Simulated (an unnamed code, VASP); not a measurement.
# Timings for In2Ga4As6: HSE06 and more

The system is an interface cell of composition In2Ga4As6. A run at the HSE06 level (12 atoms, 4×4×1 k mesh) needed 6.9 s in the unnamed code, on one NVIDIA GB200 GPU and 8 threads of an Arm Neoverse V2.

Cell: 12 atoms, edges of 4.002, 4.002 and 20.427 Å, angles of 90°, 90° and 120°. Single points with forces, populations and analysis of states, computed with the unnamed code. Settings: a 4×4×1 k mesh; no spin polarisation. Each one ran with one NVIDIA GB200 GPU and 8 threads of an Arm Neoverse V2.
- r²SCAN (plane waves to 500 eV with PAW): 1.9 s; gap 0.30 eV, largest force 0.056 eV/Å
- HSE06 (plane waves to 420 eV with PAW): 6.9 s; gap 0.69 eV, largest force 0.073 eV/Å

No ratio is drawn from the two times, since the runs differ in settings.

The cell is the same as above. Single points with forces and stress, computed with VASP 6.6.1. Settings: no spin polarisation. Each run used 1 MPI rank on an Intel Xeon.
- PBEsol (plane waves to 400 eV with PAW (As, Ga_d, In_d); 6×6×2 mesh): no gap, largest force 0.006 eV/Å
- r²SCAN (plane waves to 440 eV with PAW (As, Ga_d, In_d); 4×4×1 mesh): gap 0.29 eV, largest force 0.047 eV/Å

r²SCAN includes a first step with PBE.

The HSE06 run was launched with `dft run in.yaml --threads 8 --pin off --max-ram 118750MiB --runs-dir r --events-out ev --progress --plain --backend cuda --devices 0, --max-vram 170GiB`.

Times are wall-clock times, each measured once on a host shared with other jobs, which makes it rough. Other jobs may have used the GPU too. The unnamed code was a development build of December 2026, and later builds may differ in speed. Gaps lie between the cell's highest filled and lowest empty level on the k mesh. The results hold for the settings shown, and need not be converged.
